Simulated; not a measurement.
What PBE0 and CCSD(T) cost for CH5GaN

CH5GaN (SMILES C=[N][GaH3-]) has 8 atoms, and is taken here with a charge of −1 and with spin multiplicity 1. A run at the CCSD(T)/def2-SVPD level (118 basis functions) took 12 s, on 2 threads of an Arm Neoverse V1. Every run below took under a minute.

Neighbour distances: Ga–N 2.00 Å, C–N 1.27 Å, Ga–H 1.62 to 1.64 Å, C–H 1.13 Å. Single points, run with an electronic-structure code. Each run used 2 threads of an Arm Neoverse V1.

Method   Basis                        Energy (hartree)  Correlation energy (hartree)  HOMO–LUMO gap (eV)  Wall time  Notes
PBE0     def2-TZVPD (173 functions)   −2020.38593       –                             5.33                3.9 s      also forces
MP2      def2-TZVPPD (213 functions)  −2019.13289       −0.63831                      –                   5.1 s      11 frozen orbitals
CCSD(T)  def2-SVPD (118 functions)    −2018.75557       −0.61391                      –                   12 s       11 frozen orbitals

No ratio to PBE0/def2-TZVPD is drawn for MP2/def2-TZVPPD or CCSD(T)/def2-SVPD, since the runs differ in settings.

The CCSD(T)/def2-SVPD run was launched with:
    dft run input.yaml --threads 2 --pin off --max-ram 4350MiB --events-out events.jsonl --progress --plain --runs-dir runs

Times are wall-clock times, each measured once on a host shared with other jobs, which makes it rough. The program was a development build of December 2026, and later builds may differ in speed. Unless noted, its times include a search for a lower state from other starts. The results hold for the settings shown, and need not be converged.
